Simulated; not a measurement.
# KRh2P2 at 3 levels of theory: results, times and hardware

The system is a crystal of composition KRh2P2. A relaxation of cell and atoms at the r²SCAN level (5 atoms, 8×8×8 k mesh) needed 1.7 min, on 1 thread of an Arm Neoverse V1. Every run below took under five minutes.

Starting cell: 5 atoms, space group I4/mmm, edges of 7.050 Å, angles of 148°, 148° and 45.9°, 19.59 Å³ per atom. Relaxations of cell and atoms, computed with an electronic-structure code. Settings: an 8×8×8 k mesh; no spin polarisation.

| Method | Basis | Relaxed volume (Å³/atom) | Gap (eV) | Wall time | Hardware |
| --- | --- | --- | --- | --- | --- |
| PBE | PAW, 420 eV | 20.36 | none | 38 s | 1 thread, Intel Xeon Platinum 8488C (Sapphire Rapids) |
| PBEsol | PAW, 420 eV | 19.37 | none | 46 s | 1 thread, Arm Neoverse V1 |
| r²SCAN | PAW, 500 eV | 19.91 | none | 1.7 min | 1 thread, Arm Neoverse V1 |

No ratio to PBE is drawn for r²SCAN, since the runs differ in hardware and settings.

The r²SCAN run was launched with `dft run input.yaml --threads 1 --pin off --max-ram 2560MiB --backend cpu --events-out ev --progress --plain --runs-dir out`.

Each time is the wall time of a single run on a host shared with other jobs, which makes it rough. The times of the program are those of a development build of December 2026. The results hold for the settings shown, and need not be converged.
